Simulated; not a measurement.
# Ru2Pt at 7 levels of theory: results, times and hardware

Ru2Pt has 3 atoms, and is taken here as neutral and with spin multiplicity 5, which need not be its ground state. A run at the RPA@PBE/def2-TZVP level (120 basis functions) needed 6.5 s, on 4 threads of an Arm Neoverse V2, building on an earlier run. Every run below took under a minute.

Neighbour distances: Ru–Pt 2.49 to 2.52 Å, Ru–Ru 2.19 Å. Single points, computed with an electronic-structure code. Settings: def2-TZVP (120 functions); unrestricted; no search from other starts; core potential; started from an earlier run. Hardware for each run: 4 threads of an Arm Neoverse V2.

| Method | Energy (hartree) | Correlation energy (hartree) | Wall time | Notes |
| --- | --- | --- | --- | --- |
| PBE-D4 | −309.22441 | – | 4.1 s |  |
| r²SCAN-D4 | −309.22976 | – | 36 s |  |
| B3LYP-D4 | −309.19306 | – | 11 s |  |
| ωB97M-V | −308.76275 | – | 58 s |  |
| ωB97X-V | −308.89575 | – | 38 s |  |
| B2PLYP | −308.63166 | – | 31 s | no frozen orbitals |
| RPA@PBE | −308.31906 | −1.98520 | 6.5 s | no frozen orbitals |

No ratio to PBE-D4 is drawn for the higher levels, because of a start from an earlier run. ⟨S²⟩ of the unrestricted determinant reaches 6.51, against 6.00 for a pure spin state.

The RPA@PBE run was launched with `dft run in.yaml --threads 4 --pin off --events-out ev --progress --plain --max-ram 3916MiB`.

Each time is the wall time of a single run on a shared host, where other jobs can slow it. The times of the program are those of a development build of December 2026. The results hold for the settings shown, and need not be converged.
